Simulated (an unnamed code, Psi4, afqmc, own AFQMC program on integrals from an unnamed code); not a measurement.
# SbH3 at 23 levels of theory: results, times and hardware

SbH3 (SMILES [SbH3]) has 4 atoms, and is taken here as neutral and with spin multiplicity 1. A run at the AFQMC/CISD/def2-TZVP level (68 basis functions) finished in afqmc, on one NVIDIA H100 GPU and 2 threads of an AMD EPYC 7R13 (Zen 3), building on an earlier run.

Neighbour distances: Sb–H 1.71 Å. Single points, run with the unnamed code.

| Method | Basis | Energy (hartree) | Correlation energy (hartree) | HOMO–LUMO gap (eV) | Wall time | Hardware | Notes |
| --- | --- | --- | --- | --- | --- | --- | --- |
| PBE | def2-TZVPP (92 functions) | −242.01592 | – | 5.62 | 3.6 s | 1 thread, Arm Neoverse V2 | core potential |
| revPBE | def2-TZVPP (92 functions) | −242.07747 | – | 5.64 | 3.6 s | 1 thread, Arm Neoverse V2 | core potential |
| r²SCAN | def2-TZVPP (92 functions) | −242.11973 | – | 6.14 | 5.7 s | 1 thread, Arm Neoverse V2 | core potential |
| HF | def2-TZVPP (92 functions) | −240.98046 | – | 12.33 | 2.0 s | 1 thread, Arm Neoverse V2 | core potential |
| B3LYP | def2-TZVPP (92 functions) | −242.11865 | – | 7.00 | 3.9 s | 1 thread, Arm Neoverse V2 | core potential |
| HSE06 | def2-TZVPP (92 functions) | −242.02799 | – | 6.64 | 4.2 s | 1 thread, Arm Neoverse V2 | core potential |
| PBE0 | def2-TZVPP (92 functions) | −242.03046 | – | 7.40 | 3.9 s | 1 thread, Arm Neoverse V2 | core potential |
| PBE-QIDH | def2-TZVPP (92 functions) | −241.82986 | – | – | 5.1 s | 1 thread, Arm Neoverse V2 | 4 frozen orbitals; core potential |
| MP2 | def2-TZVPP (92 functions) | −241.34878 | −0.36832 | – | 2.2 s | 1 thread, Arm Neoverse V2 | 4 frozen orbitals; core potential |
| RPA@PBE | def2-TZVPP (92 functions) | −241.51792 | −0.55723 | – | 6.6 s | 1 thread, Arm Neoverse V2 | 4 frozen orbitals; core potential |
| CCSD(T) | def2-TZVPP (92 functions) | −241.36897 | −0.38852 | – | 12 s | 1 thread, Arm Neoverse V2 | 4 frozen orbitals; core potential |
| CCSDT | STO-3G (30 functions) | −6253.13807 | −0.05983 | – | 0.34 s | 1 thread, Arm Neoverse V1 | 18 frozen orbitals |
| CCSDT(Q) | STO-3G (30 functions) | −6253.13807 | −0.05984 | – | 0.36 s | 1 thread, Arm Neoverse V1 | 18 frozen orbitals |
| CCSDTQ | STO-3G (30 functions) | −6253.13807 | −0.05984 | – | 5.1 s | 1 thread, Arm Neoverse V1 | 18 frozen orbitals |
| full CI | STO-3G (30 functions) | −6253.13807 | – | – | 0.42 s | 1 thread, Arm Neoverse V1 | 18 frozen orbitals |

On like hardware and at like settings, PBE-QIDH/def2-TZVPP took about 1.4 times as long as PBE/def2-TZVPP, MP2/def2-TZVPP about 0.62 times and RPA@PBE/def2-TZVPP about 1.8 times. A ratio under one can come from fewer iterations or a quieter host. No ratio to PBE/def2-TZVPP is drawn for some of the others, since the runs differ in hardware or settings. MP2/def2-TZVPP gives 95 % of the correlation energy of CCSD(T)/def2-TZVPP.

Neighbour distances at the start: Sb–H 1.71 Å. Geometry optimisations, run with the unnamed code. Settings: def2-TZVPP (92 functions); core potential.

| Method | Energy (hartree) | Correlation energy (hartree) | Dipole (D) | Wall time | Hardware | Notes |
| --- | --- | --- | --- | --- | --- | --- |
| PBE-D4 | −242.01769 | – | 0.43 | 4.6 s | 2 threads, Arm Neoverse V1 |  |
| r²SCAN-D4 | −242.12007 | – | 0.33 | 7.5 s | 2 threads, Arm Neoverse V1 |  |
| B3LYP-D4 | −242.12120 | – | 0.46 | 5.1 s | 2 threads, Arm Neoverse V1 |  |
| B2PLYP | −241.81384 | – | – | 15 s | 2 threads, Arm Neoverse V1 | 4 frozen orbitals |
| MP2 | −241.34928 | −0.36887 | – | 25 s | 1 thread, Arm Neoverse N1 | 4 frozen orbitals |
| CCSD(T) | −241.36907 | −0.38843 | – | 2.8 min | 4 threads, Intel Xeon at 2.5 GHz (Skylake/Cascade Lake) | 4 frozen orbitals |

No ratio to PBE-D4 is drawn for the higher levels, because of different hardware or settings or possibly different numbers of steps.

Another geometry was used too. Neighbour distances: Sb–H 1.72 Å. Single point, computed with afqmc (an in-house AFQMC program). Settings: def2-TZVP (68 functions); 8 correlated electrons; integrals made beforehand. AFQMC/CISD (phaseless, with the CISD trial state; statistical error 0.08 millihartree) on one NVIDIA H100 GPU and 2 threads of an AMD EPYC 7R13 (Zen 3). Result: energy −241.14480 hartree.

Neighbour distances: Sb–H 1.71 Å. Single points, computed with Psi4 1.11. Settings: def2-TZVPP (92 functions); core potential.

| Method | Energy (hartree) | Correlation energy (hartree) | HOMO–LUMO gap (eV) | Dipole (D) | Hardware | Notes |
| --- | --- | --- | --- | --- | --- | --- |
| PBE | −242.01592 | – | 5.62 | 0.35 | 1 thread, AMD EPYC 7R43 (Zen 3) | also forces |
| r²SCAN | −242.12001 | – | 6.14 | 0.30 | 1 thread, AMD EPYC 7R43 (Zen 3) |  |
| HF | −240.98046 | – | 12.33 | 0.37 | 1 thread, Intel Xeon Platinum 8259CL (Cascade Lake) | also forces |
| HSE06 | −242.03080 | – | 6.62 | 0.33 | 1 thread, Intel Xeon 6975P-C (Granite Rapids) | also forces |
| DSD-PBEP86 | −241.65830 | – | – | – | 1 thread, AMD EPYC 7R43 (Zen 3) | 4 frozen orbitals; density fitting for correlation |
| MP2 | −241.34878 | −0.36832 | – | – | 1 thread, Intel Xeon Platinum 8259CL (Cascade Lake) | 4 frozen orbitals |
| MP3 | −241.35152 | −0.37106 | – | – | 1 thread, AMD EPYC 7R43 (Zen 3) | 4 frozen orbitals |
| CCSD | −241.35929 | −0.37883 | – | – | 1 thread, Intel Xeon Platinum 8259CL (Cascade Lake) | 4 frozen orbitals |

MP2 gives 97 % of the correlation energy of CCSD.

The AFQMC/CISD/def2-TZVP run was launched with `afqmc ham --method phaseless --trial cisd --walkers 4000 --populations 20 --least-time 60 --time-step 0.005 --steps-per-block 50 --equilibration-blocks 28 --max-blocks 4000 --target-error 0.00017 --factor-cut 1e-05 --seed 9984 --release-times 0.24,0.51,0.99,1.62,2.4 --release-step 0.03 --release-every 3 --taylor-order 6`.

Each time is the wall time of a single run on a shared host, where other jobs can slow it. The unnamed code was a development build of December 2026, and later builds may differ in speed. Unless noted, its times include a search for a lower state from other starts. Results belong to these settings; their convergence is not shown here.
